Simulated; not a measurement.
# How long does CCSD(T) take for C6H7NSi?

C6H7NSi (SMILES C#C[SiH]1C=CC(N)=C1) has 15 atoms, and is taken here as neutral and with spin multiplicity 1. A run at the CCSD(T)/def2-SVP level (151 basis functions) needed 1.7 min, on 2 threads of an Intel Xeon at 2.5 GHz (Skylake/Cascade Lake). Every run below took under five minutes.

Neighbour distances include: Si–C 1.84 to 1.89 Å, C–N 1.38 Å, C–C 1.23 to 1.50 Å, Si–H 1.51 Å. Single points, run with an electronic-structure code. Each run used 2 threads of an Intel Xeon at 2.5 GHz (Skylake/Cascade Lake).

| Method | Basis | Energy (hartree) | Correlation energy (hartree) | Wall time | Notes |
| --- | --- | --- | --- | --- | --- |
| MP2 | def2-TZVPP (357 functions) | −575.95705 | −1.25389 | 49 s | 12 frozen orbitals |
| CCSD(T) | def2-SVP (151 functions) | −575.41005 | −1.13127 | 1.7 min | 12 frozen orbitals |

No cost ratio is given, since the runs differ in settings.

Another geometry was used too. Neighbour distances include: Si–C 1.85 to 1.89 Å, C–N 1.37 Å, C–C 1.20 to 1.47 Å, Si–H 1.47 Å. Single point, computed with an electronic-structure code. Settings: def2-SVP (151 functions); no search from other starts. r²SCAN-D4 took 7.2 s on 2 threads of an Intel Xeon at 2.5 GHz (Skylake/Cascade Lake). Result: energy −576.50768 hartree, HOMO–LUMO gap 3.05 eV.

The CCSD(T)/def2-SVP run was launched with `dft run input.yaml --threads 2 --pin off --max-ram 5220MiB --events-out events.jsonl --progress --plain --runs-dir runs`.

Each time is the wall time of a single run on a host shared with other jobs, which makes it rough. The program was a development build of December 2026, and later builds may differ in speed. Unless noted, its times include a search for a lower state from other starts. The results hold for the settings shown, and need not be converged.
